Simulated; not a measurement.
# The cost of calculations on CH8InSi2

CH8InSi2 has 12 atoms, and is taken here with a charge of +1 and with spin multiplicity 1. A run at the r²SCAN-D4/def2-SVP level (116 basis functions) finished in 1.4 s, on 2 threads of an Intel Xeon 6975P-C (Granite Rapids). Every run below took under ten seconds.

Neighbour distances: Si–C 1.91 Å, Si–H 1.46 to 1.52 Å, C–H 1.09 to 1.10 Å. No bond of normal length joins CH8Si2 and In, which come within 2.78 Å. Single points, run with an electronic-structure code. Each run used 2 threads of an Intel Xeon 6975P-C (Granite Rapids).

| Method | Basis | Energy (hartree) | HOMO–LUMO gap (eV) | Wall time | Notes |
| --- | --- | --- | --- | --- | --- |
| r²SCAN-D4 | def2-SVP (116 functions) | −811.58586 | 4.39 | 1.4 s | no search from other starts; core potential |
| HF | STO-3G (58 functions) | −6296.01139 | – | 0.36 s |  |

No ratio is drawn from the two times, since the runs differ in settings.

The r²SCAN-D4/def2-SVP run was launched with `dft run input.yaml --threads 2 --pin off --max-ram 4350MiB --events-out events.jsonl --progress --plain --runs-dir runs`.

Times are wall-clock times, each measured once on a host shared with other jobs, which makes it rough. The times of the program are those of a development build of December 2026. Unless noted, its times include a search for a lower state from other starts. The results hold for the settings shown, and need not be converged.
